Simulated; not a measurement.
# Si2NH10 at 11 levels of theory: results, times and hardware

Si2NH10 (SMILES [NH4+].[SiH3][SiH3]) has 13 atoms, and is taken here with a charge of +1 and with spin multiplicity 1. A run at the CCSD(T)/def2-TZVPPD level (303 basis functions) needed 13 min, on 4 threads of an Arm Neoverse V1.

Neighbour distances: Si–Si 2.34 Å, Si–H 1.48 to 1.52 Å, N–H 1.02 to 1.05 Å. No bond of normal length joins NH4 and Si2H6, which come within 1.61 Å. Single points, run with an electronic-structure code. Hardware for each run: 4 threads of an Arm Neoverse V1.

| Method | Basis | Energy (hartree) | Correlation energy (hartree) | HOMO–LUMO gap (eV) | Wall time | Notes |
| --- | --- | --- | --- | --- | --- | --- |
| PBE-D4 | def2-TZVPPD (303 functions) | −639.14452 | – | – | 2.7 s |  |
| revPBE-D4 | def2-TZVPPD (303 functions) | −639.40883 | – | – | 2.9 s |  |
| B97M-V | def2-TZVPPD (303 functions) | −639.36854 | – | – | 12 s |  |
| r²SCAN-D4 | def2-TZVPPD (303 functions) | −639.43698 | – | – | 4.8 s |  |
| HF | STO-3G (33 functions) | −630.56887 | – | – | 0.10 s |  |
| B3LYP-D4 | def2-TZVPPD (303 functions) | −639.59385 | – | – | 3.9 s |  |
| HSE06-D4 | def2-TZVPPD (303 functions) | −639.19778 | – | – | 3.8 s |  |
| PBE0-D4 | def2-TZVPPD (303 functions) | −639.21547 | – | 6.70 | 3.8 s |  |
| B2PLYP | def2-TZVPPD (303 functions) | −639.22828 | – | – | 7.5 s | 11 frozen orbitals |
| MP2 | def2-QZVPPD (545 functions) | −638.49324 | −0.53397 | – | 27 s | 11 frozen orbitals |
| CCSD(T) | def2-TZVPPD (303 functions) | −638.52188 | −0.58310 | – | 13 min | 11 frozen orbitals |

At the same numerical settings on the same kind of machine, PBE0-D4/def2-TZVPPD took about 1.4 times as long as PBE-D4/def2-TZVPPD, B2PLYP/def2-TZVPPD about 2.8 times and CCSD(T)/def2-TZVPPD about 300 times. No ratio to PBE-D4/def2-TZVPPD is drawn for MP2/def2-QZVPPD, since the runs differ in settings.

The CCSD(T)/def2-TZVPPD run was launched with `dft run in.yaml --threads 4 --pin off --events-out ev --progress --plain --max-ram 9574MiB`.

Times are wall-clock times, each measured once on a host shared with other jobs, which makes it rough. The times of the program are those of a development build of December 2026. Unless noted, its times include a search for a lower state from other starts. The results hold for the settings shown, and need not be converged.
